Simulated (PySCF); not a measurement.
# CH5B3O4 at 2 levels of theory: results, times and hardware

CH5B3O4 (SMILES COB1OBOBO1) has 13 atoms, and is taken here as neutral and with spin multiplicity 1. An NMR calculation at the PBE0/pcSseg-1 level (161 basis functions) finished in 15 s in PySCF, on 1 thread of an Arm Neoverse V1. Every run below took under five minutes.

Neighbour distances: C–O 1.41 Å, B–O 1.34 to 1.38 Å, C–H 1.10 Å, B–H 1.20 Å. NMR calculations, run with PySCF 2.14.0 (with in-house routines). Settings: density fitting. Each run used 1 thread of an Arm Neoverse V1.
- PBE0 (pcSseg-1, 161 functions; continuum solvent, chloroform): 15 s; mean C shielding 131.8 ppm, mean H shielding 27.05 ppm, HOMO–LUMO gap 8.52 eV
- ωB97X-D (pcSseg-2, 358 functions): 81 s; mean C shielding 131.2 ppm, mean H shielding 27.28 ppm, HOMO–LUMO gap 12.34 eV

No ratio is drawn from the two times, since the runs differ in settings.

Each time is the wall time of a single run on a host shared with other jobs, which makes it rough. Results belong to these settings; their convergence is not shown here.
